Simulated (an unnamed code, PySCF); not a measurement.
# Timings for CH11N3Si3: r²SCAN, CCSD(T) and more

CH11N3Si3 (SMILES C[SiH]1N[SiH2]N[SiH2]N1) has 18 atoms, and is taken here as neutral and with spin multiplicity 1. A run at the CCSD(T)/def2-SVP level (165 basis functions) needed 56 s in the unnamed code, on 4 threads of an Arm Neoverse V1.

Neighbour distances include: Si–N 1.73 to 1.75 Å, Si–C 1.87 Å, Si–H 1.49 to 1.50 Å, N–H 1.02 Å. Single points, run with the unnamed code. Each run used 4 threads of an Arm Neoverse V1.

| Method | Basis | Energy (hartree) | Correlation energy (hartree) | Wall time | Notes |
| --- | --- | --- | --- | --- | --- |
| MP2 | def2-TZVPP (404 functions) | −1075.91382 | −1.16610 | 17 s | 19 frozen orbitals |
| CCSD(T) | def2-SVP (165 functions) | −1075.21754 | −1.03668 | 56 s | 19 frozen orbitals |

No ratio is drawn from the two times, since the runs differ in settings.

Another geometry was used too. Neighbour distances include: Si–N 1.73 to 1.75 Å, Si–C 1.87 Å, Si–H 1.49 to 1.50 Å, N–H 1.01 to 1.02 Å. NMR calculation with field gradients, computed with PySCF 2.14.0 (with in-house routines). Settings: pcSseg-1 (195 functions); density fitting; PBE0. Result: mean C shielding 185.9 ppm, mean H shielding 28.68 ppm, HOMO–LUMO gap 7.78 eV.

Another geometry was used too. Neighbour distances include: Si–N 1.73 to 1.74 Å, Si–C 1.90 Å, Si–H 1.47 to 1.48 Å, N–H 1.00 to 1.01 Å. Single point, computed with the unnamed code. Settings: def2-SVP (165 functions); no search from other starts. r²SCAN-D4 took 3.3 s on 4 threads of an Arm Neoverse V1. Result: energy −1077.00564 hartree.

The CCSD(T)/def2-SVP run was launched with `dft run input.yaml --threads 4 --pin off --max-ram 7830MiB --events-out events.jsonl --progress --plain --runs-dir runs`.

Each time is the wall time of a single run on a shared host, where other jobs can slow it. The times of the unnamed code are those of a development build of December 2026. Unless noted, its times include a search for a lower state from other starts. The results hold for the settings shown, and need not be converged.
